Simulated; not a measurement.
# The cost of calculations on CH3FGa

CH3FGa (SMILES [CH3][Ga][F]) has 6 atoms, and is taken here as neutral and with spin multiplicity 2. A run at the CCSD(T)/def2-SVP level (75 basis functions) finished in 33 s, on 1 thread of an AMD EPYC (Zen 3).

Neighbour distances: Ga–F 1.77 Å, Ga–C 2.01 Å, C–H 1.10 Å. Single points, run with an electronic-structure code. Settings: unrestricted. Each one ran with 1 thread of an AMD EPYC (Zen 3).
- PBE0 (def2-TZVPD, 158 functions; also forces): 22 s; energy −2064.28425 hartree, dipole 2.73 D
- MP2 (def2-TZVPP, 152 functions; 11 frozen orbitals): 16 s; energy −2063.02063 hartree, correlation energy −0.63465 hartree
- CCSD(T) (def2-SVP, 75 functions; 11 frozen orbitals): 33 s; energy −2062.51489 hartree, correlation energy −0.55141 hartree

No ratio to PBE0/def2-TZVPD is drawn for MP2/def2-TZVPP or CCSD(T)/def2-SVP, since the runs differ in settings.

Another geometry was used too. Neighbour distances: Ga–F 1.81 Å, Ga–C 2.23 Å, C–H 1.08 Å. Single point, run with an electronic-structure code. Settings: def2-SVP (75 functions); unrestricted; no search from other starts. r²SCAN-D4 took 6.0 s on 1 thread of an AMD EPYC (Zen 3). Result: energy −2064.18164 hartree.

The CCSD(T)/def2-SVP run was launched with `dft run input.yaml --threads 1 --pin off --max-ram 2610MiB --events-out events.jsonl --progress --plain --runs-dir runs`.

Times are wall-clock times, each measured once on a shared host, where other jobs can slow it. The program was a development build of December 2026, and later builds may differ in speed. Unless noted, its times include a search for a lower state from other starts. The results hold for the settings shown, and need not be converged.
